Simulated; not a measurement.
# Zr3TiO8 at 4 levels of theory: results, times and hardware

The system is a crystal of composition Zr3TiO8. A run at the HSE06 level (12 atoms, 4×4×2 k mesh) took 64 s, on one NVIDIA H100 GPU and 2 threads of an AMD EPYC 7R13 (Zen 3). Every run below took under five minutes.

Cell: 12 atoms, space group Cm, edges of 5.919, 5.919 and 7.896 Å, angles of 109.4°, 109.4° and 39.1°, 13.62 Å³ per atom. Single points with forces, stress and bands on a path, run with an electronic-structure code. Settings: no spin polarisation. Each run used one NVIDIA H100 GPU and 2 threads of an AMD EPYC 7R13 (Zen 3).
- PBE (plane waves to 420 eV with PAW; 8×8×4 mesh; also fields on a grid): 11 s; gap 2.90 eV, pressure 3.1 GPa, largest force 0.119 eV/Å
- r²SCAN (plane waves to 500 eV with PAW; 8×8×4 mesh; also fields on a grid): 12 s; gap 3.30 eV, pressure 0.0 GPa, largest force 0.003 eV/Å
- HSE06 (plane waves to 420 eV with PAW; 4×4×2 mesh): 64 s; gap 4.45 eV, pressure −2.0 GPa, largest force 0.146 eV/Å
- PBE0 (plane waves to 420 eV with PAW; 4×4×2 mesh): 77 s; gap 5.21 eV, pressure −2.0 GPa, largest force 0.146 eV/Å

No ratio to PBE is drawn for r²SCAN, HSE06 or PBE0, since the runs differ in settings.

Starting cell: 12 atoms, space group Cm, edges of 5.960, 5.960 and 7.932 Å, angles of 109.4°, 109.4° and 39.1°, 13.85 Å³ per atom. Relaxation of cell and atoms, run with an electronic-structure code. Settings: plane waves to 500 eV with PAW; a 6×6×4 k mesh; no spin polarisation. r²SCAN took 19 s on one NVIDIA H100 GPU and 2 threads of an AMD EPYC 7R13 (Zen 3). Result: relaxed volume 13.62 Å³/atom, gap 3.30 eV.

Each time is the wall time of a single run on a shared host, where other jobs can slow it. Other jobs may have used the GPU too. The program was a development build of December 2026, and later builds may differ in speed. Gaps are read on the k mesh, which can miss the band edges. Results belong to these settings; their convergence is not shown here.
